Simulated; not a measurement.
# How long does CCSD(T) take for C2H4NO?

C2H4NO has 8 atoms, and is taken here as neutral and with spin multiplicity 2. A run at the CCSD(T)/def2-TZVPP level (180 basis functions) finished in 2.1 min, on 4 threads of an Arm Neoverse V1. Every run below took under five minutes.

Neighbour distances: C–N 1.16 Å, C–C 1.38 Å, O–H 0.96 Å, C–H 1.08 Å. No bond of normal length joins H2O and C2H2N, which come within 2.55 Å. Single points, run with an electronic-structure code. Settings: unrestricted. Each run used 4 threads of an Arm Neoverse V1.

| Method | Basis | Energy (hartree) | Correlation energy (hartree) | Wall time | Notes |
| --- | --- | --- | --- | --- | --- |
| LDA | def2-TZVPP (180 functions) | −206.88044 | – | 0.90 s |  |
| PBE-D4 | def2-TZVPP (180 functions) | −208.36951 | – | 1.6 s |  |
| B97M-V | def2-TZVPP (180 functions) | −208.58199 | – | 6.5 s |  |
| r²SCAN-D4 | def2-TZVPP (180 functions) | −208.50145 | – | 3.6 s |  |
| HF | STO-3G (24 functions) | −204.61091 | – | 0.10 s |  |
| B3LYP-D4 | def2-TZVPP (180 functions) | −208.62741 | – | 2.1 s |  |
| PBE0-D4 | def2-TZVPP (180 functions) | −208.37349 | – | 2.4 s |  |
| ωB97M-V | def2-TZVPP (180 functions) | −208.53473 | – | 7.0 s |  |
| B2PLYP | def2-TZVPP (180 functions) | −208.45611 | – | 3.5 s | 4 frozen orbitals |
| MP2 | def2-QZVPP (348 functions) | −208.20667 | −0.77400 | 18 s | 4 frozen orbitals |
| RPA@PBE | def2-TZVPP (180 functions) | −208.55228 | −1.17367 | 4.7 s | 4 frozen orbitals |
| CCSD(T) | def2-TZVPP (180 functions) | −208.21042 | −0.78701 | 2.1 min | 4 frozen orbitals |

No ratio to PBE-D4/def2-TZVPP is drawn for the higher levels, because of different settings or searches for a lower state. ⟨S²⟩ of the unrestricted determinant reaches 1.05, against 0.75 for a pure spin state.

The CCSD(T)/def2-TZVPP run was launched with `dft run in.yaml --threads 4 --pin off --events-out ev --progress --plain --max-ram 9574MiB`.

Each time is the wall time of a single run on a host shared with other jobs, which makes it rough. The times of the program are those of a development build of December 2026. Unless noted, its times include a search for a lower state from other starts. The results hold for the settings shown, and need not be converged.
